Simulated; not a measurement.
# What r²SCAN and CCSD(T) cost for C5H6Se

C5H6Se (SMILES C#CC=CC[SeH]) has 12 atoms, and is taken here as neutral and with spin multiplicity 1. A run at the CCSD(T)/def2-SVP level (132 basis functions) needed 24 s, on 4 threads of an Arm Neoverse V1.

Neighbour distances: C–Se 2.00 Å, C–C 1.22 to 1.48 Å, Se–H 1.48 Å, C–H 1.07 to 1.10 Å. Single points, run with an electronic-structure code. Each one ran with 4 threads of an Arm Neoverse V1.

| Method | Basis | Energy (hartree) | Correlation energy (hartree) | Wall time | Notes |
| --- | --- | --- | --- | --- | --- |
| MP2 | def2-TZVPP (287 functions) | −2593.72562 | −1.06832 | 8.4 s | 14 frozen orbitals |
| CCSD(T) | def2-SVP (132 functions) | −2593.11791 | −0.97226 | 24 s | 14 frozen orbitals |

No cost ratio is given, since the runs differ in settings.

Another geometry was used too. Neighbour distances: C–Se 2.00 Å, C–C 1.20 to 1.48 Å, Se–H 1.45 Å, C–H 1.05 to 1.09 Å. Single point, run with an electronic-structure code. Settings: def2-SVP (132 functions); no search from other starts. r²SCAN-D4 took 1.9 s on 4 threads of an Arm Neoverse V1. Result: energy −2595.03643 hartree.

The CCSD(T)/def2-SVP run was launched with `dft run input.yaml --threads 4 --pin off --max-ram 7830MiB --events-out events.jsonl --progress --plain --runs-dir runs`.

Each time is the wall time of a single run on a shared host, where other jobs can slow it. The program was a development build of December 2026, and later builds may differ in speed. Unless noted, its times include a search for a lower state from other starts. The results hold for the settings shown, and need not be converged.
